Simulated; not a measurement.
# Timings for Zn5O2Cl6: PBE and PBE0

Zn5O2Cl6 has 13 atoms, and is taken here with a charge of −1 and with spin multiplicity 2. A run at the PBE0-D4/def2-SVP level (291 basis functions) took 49 s, on 6 threads of an Intel Xeon at 2.5 GHz. Every run below took under a minute.

Neighbour distances: Zn–Zn 2.91 to 2.92 Å, Zn–Cl 2.12 to 2.47 Å, Zn–O 1.84 to 1.90 Å. Single points, run with an electronic-structure code. Settings: def2-SVP (291 functions); unrestricted; no search from other starts. Each run used 6 threads of an Intel Xeon at 2.5 GHz.

| Method | Energy (hartree) | Wall time | Notes |
| --- | --- | --- | --- |
| PBE-D4 | −11804.31123 | 18 s | started from an earlier run |
| PBE0-D4 | −11804.68247 | 49 s |  |

No ratio is drawn from the two times, since the runs differ in settings. The highest filled level lies above zero in at least one run, where the extra charge is then held only by the finite basis.

The PBE0-D4 run was launched with `dft run in.yaml --threads 6 --pin off --events-out ev --progress --plain --max-ram 7833MiB`.

Times are wall-clock times, each measured once on a host shared with other jobs, which makes it rough. The program was a development build of December 2026, and later builds may differ in speed. Results belong to these settings; their convergence is not shown here.
